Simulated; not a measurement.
# InNHO at 2 levels of theory: results, times and hardware

InNHO (SMILES [O-][N-][InH+]) has 4 atoms, and is taken here with a charge of −1 and with spin multiplicity 1. A run at the r²SCAN-D4/def2-SVPD level (83 basis functions) took 1.6 s, on 1 thread of an Arm Neoverse V2. Every run below took under ten seconds.

Neighbour distances: In–N 1.69 Å, N–O 1.04 Å, In–H 1.40 Å. Single points, computed with an electronic-structure code. Each run used 1 thread of an Arm Neoverse V2.
- r²SCAN-D4 (def2-SVPD, 83 functions; no search from other starts; core potential): 1.6 s; energy −320.36741 hartree
- HF (STO-3G, 38 functions): 0.54 s; energy −5810.57496 hartree

No ratio is drawn from the two times, since the runs differ in settings.

The r²SCAN-D4/def2-SVPD run was launched with `dft run input.yaml --threads 1 --pin off --max-ram 2610MiB --events-out events.jsonl --progress --plain --runs-dir runs`.

Times are wall-clock times, each measured once on a host shared with other jobs, which makes it rough. The times of the program are those of a development build of December 2026. Unless noted, its times include a search for a lower state from other starts. The results hold for the settings shown, and need not be converged.
